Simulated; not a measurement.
# The cost of calculations on Na5Li3S4

The system is a periodic cell of composition Na5Li3S4. A run at the r²SCAN level (96 atoms, 1×1×1 shifted k mesh) took 9.5 s, on one NVIDIA H100 GPU and 4 threads of an AMD EPYC 7R13 (Zen 3). Every run below took under a minute.

Cell: 96 atoms, space group P1, edges of 12.420 Å, angles of 90°, 19.96 Å³ per atom. Single point with forces, populations and analysis of states, computed with an electronic-structure code. Settings: plane waves to 500 eV with PAW; a 1×1×1 shifted k mesh; no spin polarisation; symmetry off. r²SCAN took 9.5 s on one NVIDIA H100 GPU and 4 threads of an AMD EPYC 7R13 (Zen 3). Result: gap 3.86 eV, largest force 0.077 eV/Å.

Starting cell: 96 atoms, space group P1, edges of 12.359 Å, angles of 90°, 19.67 Å³ per atom. Relaxation of the atoms and part of the cell, run with an electronic-structure code. Further output: populations. Settings: plane waves to 420 eV with PAW; a 1×1×1 shifted k mesh; no spin polarisation; symmetry off. PBEsol took 11 s on one NVIDIA H100 GPU and 4 threads of an AMD EPYC 7R13 (Zen 3). Result: relaxed volume 19.96 Å³/atom, gap 3.21 eV.

The r²SCAN run was launched with `dft run in.yaml --threads 4 --pin off --max-ram 42750MiB --runs-dir r --events-out ev --progress --plain --backend cuda --devices 0, --max-vram 37GiB`.

Times are wall-clock times, each measured once on a host shared with other jobs, which makes it rough. Other jobs may have used the GPU too. The times of the program are those of a development build of December 2026. Gaps are read on the k mesh, which can miss the band edges. Results belong to these settings; their convergence is not shown here.
